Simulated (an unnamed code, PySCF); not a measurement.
C2H6SSi at 6 levels of theory: results, times and hardware

C2H6SSi (SMILES C=CS[SiH3]) has 10 atoms, and is taken here as neutral and with spin multiplicity 1. An NMR calculation at the B3LYP/pcSseg-2 level (242 basis functions) needed 30 s in PySCF, on 1 thread of an Arm Neoverse V1.

Neighbour distances include: Si–S 2.13 Å, C–S 1.76 Å, C–C 1.33 Å, Si–H 1.48 to 1.49 Å. Single points with forces, computed with PySCF 2.14.0. Each one ran with 1 thread of an Intel Xeon 6975P-C (Granite Rapids).

Method  Basis                    Energy (hartree)  Correlation energy (hartree)  HOMO–LUMO gap (eV)  Dipole (D)  Wall time  Notes
PBE     def2-SVP (94 functions)  −766.77687        –                             4.46                1.01        25 s
HF      def2-SVP (94 functions)  −765.40587        –                             12.78               1.30        7.2 s
B3LYP   6-31G* (80 functions)    −767.49280        –                             6.27                1.26        19 s       Cartesian functions
PBE0    def2-SVP (94 functions)  −766.85462        –                             6.54                1.13        23 s
MP2     def2-SVP (94 functions)  −765.90563        −0.49976                      –                   –           13 s       12 frozen orbitals

On like hardware and at like settings, PBE0/def2-SVP took about 0.89 times as long as PBE/def2-SVP, and MP2/def2-SVP about 0.52 times. A ratio under one can come from fewer iterations or a quieter host. No ratio to PBE/def2-SVP is drawn for B3LYP/6-31G*, since the runs differ in settings.

Another geometry was used too. Neighbour distances include: Si–S 2.15 Å, C–S 1.75 Å, C–C 1.32 Å, Si–H 1.45 to 1.46 Å. Single point, run with the unnamed code. Settings: def2-SVP (94 functions); no search from other starts. r²SCAN-D4 result: energy −767.11120 hartree.

Another geometry was used too. Neighbour distances include: Si–S 2.15 Å, C–S 1.76 Å, C–C 1.34 Å, Si–H 1.49 Å. NMR calculations, computed with PySCF 2.14.0 (with in-house routines). Settings: pcSseg-2 (242 functions); density fitting. Each run used 1 thread of an Arm Neoverse V1.

Method  Mean C shielding (ppm)  Mean H shielding (ppm)  HOMO–LUMO gap (eV)  Wall time
PBE     48.8                    25.94                   4.45                35 s
B3LYP   46.3                    26.25                   6.02                30 s

With matching settings and hardware, B3LYP took about 0.84 times as long as PBE. A ratio under one can come from fewer iterations or a quieter host.

The r²SCAN-D4/def2-SVP run was launched with:
    dft run input.yaml --threads 1 --pin off --max-ram 2610MiB --events-out events.jsonl --progress --plain --runs-dir runs

Each time is the wall time of a single run on a shared host, where other jobs can slow it. The unnamed code was a development build of December 2026. The results hold for the settings shown, and need not be converged.
